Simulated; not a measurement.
What r²SCAN and CCSD(T) cost for C3H6BFO

C3H6BFO (SMILES C=CCOBF) has 12 atoms, and is taken here as neutral and with spin multiplicity 1. A run at the CCSD(T)/def2-SVP level (114 basis functions) needed 14 s, on 2 threads of an Intel Xeon at 2.7 GHz.

Neighbour distances include: C–O 1.44 Å, B–F 1.34 Å, B–O 1.35 Å, C–C 1.34 to 1.50 Å. Single points, computed with an electronic-structure code. Each one ran with 2 threads of an Intel Xeon at 2.7 GHz.

Method   Basis                       Energy (hartree)  Correlation energy (hartree)  Wall time  Notes
MP2      def2-TZVPP (270 functions)  −317.36583        −1.07236                      8.4 s      6 frozen orbitals
CCSD(T)  def2-SVP (114 functions)    −316.84913        −0.92874                      14 s       6 frozen orbitals

No ratio is drawn from the two times, since the runs differ in settings.

Another geometry was used too. Neighbour distances include: C–O 1.42 Å, B–F 1.34 Å, B–O 1.32 Å, C–C 1.32 to 1.50 Å. Single point, computed with an electronic-structure code. Settings: def2-SVP (114 functions); no search from other starts. r²SCAN-D4 took 1.5 s on 2 threads of an Intel Xeon at 2.7 GHz. Result: energy −317.50391 hartree.

The CCSD(T)/def2-SVP run was launched with:
    dft run input.yaml --threads 2 --pin off --max-ram 4350MiB --events-out events.jsonl --progress --plain --runs-dir runs

Times are wall-clock times, each measured once on a shared host, where other jobs can slow it. The program was a development build of December 2026, and later builds may differ in speed. Unless noted, its times include a search for a lower state from other starts. Results belong to these settings; their convergence is not shown here.
